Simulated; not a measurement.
# What PBEsol and HSE06 cost for FeSi95C96

The system is a supercell of composition FeSi95C96 with a charge of +1 per cell. A run at the HSE06 level (192 atoms, 1×1×1 shifted k mesh) finished in 6.7 min, on one NVIDIA GB300 GPU and 8 threads of an Arm Neoverse V2. Every run below took under ten minutes.

Cell: 192 atoms, edges of 12.312, 15.994 and 10.076 Å, angles of 90°, 10.33 Å³ per atom. Single point with forces, populations and analysis of states, computed with an electronic-structure code. Settings: plane waves to 420 eV with PAW; a 1×1×1 shifted k mesh; spin-polarised; symmetry off. HSE06 took 6.7 min on one NVIDIA GB300 GPU and 8 threads of an Arm Neoverse V2. Result: largest force 0.475 eV/Å.

At one k point in this cell, the results of HSE06 may be off.

Starting cell: 192 atoms, edges of 12.312, 15.994 and 10.076 Å, angles of 90°, 10.33 Å³ per atom. Its atoms' positions may differ from those above. Relaxation of the atoms, run with an electronic-structure code. Further output: populations. Settings: plane waves to 420 eV with PAW; a 1×1×1 shifted k mesh; spin-polarised; symmetry off. PBEsol took 29 s on one NVIDIA GB300 GPU and 8 threads of an Arm Neoverse V2. Result: no gap, net moment 1.00 μB.

The HSE06 run was launched with `dft run in.yaml --threads 8 --pin off --max-ram 118750MiB --runs-dir r --events-out ev --progress --plain --backend cuda --devices 0,`.

Each time is the wall time of a single run on a host shared with other jobs, which makes it rough. Other jobs may have used the GPU too. The times of the program are those of a development build of December 2026. With spin, its times can include a search for a lower state. The 1×1×1 mesh is coarse, and a denser one would cost more. Results belong to these settings; their convergence is not shown here.
